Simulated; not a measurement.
SbH3: results and run times by method

SbH3 has 4 atoms, and is taken here as neutral and with spin multiplicity 5, which need not be its ground state. A run at the CCSDT(Q)/def2-TZVPP level (92 basis functions) needed 14 s, on one NVIDIA H100 GPU and 2 threads of an AMD EPYC 7R13 (Zen 3). Every run below took under a minute.

Neighbour distances: Sb–H 1.70 to 1.84 Å. Single points, run with an electronic-structure code. Settings: def2-TZVPP (92 functions); unrestricted; core potential.

Method    Energy (hartree)  Correlation energy (hartree)  Dipole (D)  Wall time  Hardware                                            Notes
PBE       −241.68782        –                             –           2.4 s      1 thread, AMD EPYC 7R13 (Zen 3)
r²SCAN    −241.79574        –                             0.93        3.0 s      1 thread, AMD EPYC 7R13 (Zen 3)                     also forces
HF        −240.68002        –                             –           1.3 s      1 thread, AMD EPYC 7R13 (Zen 3)
B3LYP     −241.77962        –                             –           1.6 s      1 thread, AMD EPYC 7R13 (Zen 3)
PBE0      −241.70025        –                             0.97        1.9 s      1 thread, AMD EPYC 7R13 (Zen 3)                     also forces
r²SCAN0   −241.76451        –                             –           3.1 s      1 thread, AMD EPYC 7R13 (Zen 3)
B2PLYP    −241.40298        –                             –           2.6 s      1 thread, AMD EPYC 7R13 (Zen 3)                     9 frozen orbitals
RPA@PBE   −240.91364        −0.25778                      –           4.1 s      1 thread, AMD EPYC 7R13 (Zen 3)                     9 frozen orbitals
CCSD(T)   −240.81506        −0.13504                      –           23 s       1 thread, AMD EPYC 7R13 (Zen 3)                     9 frozen orbitals; also forces
CCSDT(Q)  −240.81652        −0.13650                      –           14 s       1 × NVIDIA H100 + 2 threads, AMD EPYC 7R13 (Zen 3)  9 frozen orbitals

No ratio to PBE is drawn for the higher levels, because of different hardware or settings or searches for a lower state. CCSDT(Q) lies 1.46 millihartree below CCSD(T). A busy host probably lengthened the run of CCSDT(Q).

The CCSDT(Q) run was launched with:
    dft run in.yaml --threads 2 --pin off --events-out ev --progress --plain --max-ram 16896MiB --backend cuda --devices 0, --max-vram 18GiB

Each time is the wall time of a single run on a shared host, where other jobs can slow it. Other jobs may have used the GPU too. The program was a development build of December 2026, and later builds may differ in speed. Unless noted, its times include a search for a lower state from other starts. Results belong to these settings; their convergence is not shown here.
